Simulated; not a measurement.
# The cost of calculations on C6H8F

C6H8F (SMILES FC1C2[CH+]CCC12) has 15 atoms, and is taken here with a charge of +1 and with spin multiplicity 1. A run at the r²SCAN-D4/def2-SVP level (138 basis functions) finished in 1.9 s, on 4 threads of an Arm Neoverse V1. Every run below took under ten seconds.

Neighbour distances: C–F 1.32 Å, C–C 1.38 to 1.61 Å, C–H 1.08 to 1.10 Å. Single points, computed with an electronic-structure code. Each run used 4 threads of an Arm Neoverse V1.

| Method | Basis | Energy (hartree) | Wall time | Notes |
| --- | --- | --- | --- | --- |
| r²SCAN-D4 | def2-SVP (138 functions) | −332.52658 | 1.9 s | no search from other starts |
| HF | STO-3G (43 functions) | −326.87015 | 0.18 s |  |

No cost ratio is given, since the runs differ in settings.

The r²SCAN-D4/def2-SVP run was launched with `dft run input.yaml --threads 4 --pin off --max-ram 7830MiB --events-out events.jsonl --progress --plain --runs-dir runs`.

Times are wall-clock times, each measured once on a host shared with other jobs, which makes it rough. The times of the program are those of a development build of December 2026. Unless noted, its times include a search for a lower state from other starts. The results hold for the settings shown, and need not be converged.
